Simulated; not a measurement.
# How long does r²SCAN take for C2H5GeNa?

C2H5GeNa (SMILES C[CH]1[Na-][GeH+]1) has 9 atoms, and is taken here as neutral and with spin multiplicity 1. A run at the r²SCAN-D4/def2-SVP level (100 basis functions) finished in 3.6 s, on 2 threads of an Intel Xeon at 2.5 GHz (Skylake/Cascade Lake).

Neighbour distances include: Na–Ge 2.71 Å, Ge–C 1.88 Å, Na–C 2.53 Å, C–C 1.51 Å. Single points, run with an electronic-structure code. Each one ran with 2 threads of an Intel Xeon at 2.5 GHz (Skylake/Cascade Lake).
- r²SCAN-D4 (def2-SVP, 100 functions; no search from other starts): 3.6 s; energy −2318.00956 hartree
- HF (STO-3G, 42 functions): 0.51 s; energy −2289.22991 hartree

No cost ratio is given, since the runs differ in settings.

The r²SCAN-D4/def2-SVP run was launched with `dft run input.yaml --threads 2 --pin off --max-ram 4350MiB --events-out events.jsonl --progress --plain --runs-dir runs`.

Times are wall-clock times, each measured once on a shared host, where other jobs can slow it. The times of the program are those of a development build of December 2026. Unless noted, its times include a search for a lower state from other starts. The results hold for the settings shown, and need not be converged.
